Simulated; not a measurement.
# The cost of calculations on Si2NH7F

Si2NH7F (SMILES F[SiH2][NH2+][SiH3]) has 11 atoms, and is taken here with a charge of +1 and with spin multiplicity 3, which need not be its ground state. A run at the PBE0/def2-TZVPD level (226 basis functions) took 26 s, on 2 threads of an Intel Xeon 6975P-C (Granite Rapids).

Neighbour distances: Si–F 1.60 Å, Si–N 1.87 to 1.90 Å, Si–H 1.47 to 1.48 Å, N–H 1.03 Å. Single point, run with an electronic-structure code. Settings: def2-TZVPD (226 functions); unrestricted. PBE0 took 26 s on 2 threads of an Intel Xeon 6975P-C (Granite Rapids). Result: energy −737.02518 hartree.

Another geometry was used too. Neighbour distances: Si–F 1.59 Å, Si–N 1.86 to 1.92 Å, Si–H 1.44 to 1.46 Å, N–H 1.02 Å. Single point, run with an electronic-structure code. Settings: def2-SVP (99 functions); unrestricted; no search from other starts. r²SCAN-D4 took 2.6 s on 2 threads of an Intel Xeon 6975P-C (Granite Rapids). Result: energy −736.90277 hartree.

The PBE0/def2-TZVPD run was launched with `dft run input.yaml --threads 2 --pin off --max-ram 4350MiB --events-out events.jsonl --progress --plain --runs-dir runs`.

Times are wall-clock times, each measured once on a shared host, where other jobs can slow it. The times of the program are those of a development build of December 2026. Unless noted, its times include a search for a lower state from other starts. Results belong to these settings; their convergence is not shown here.
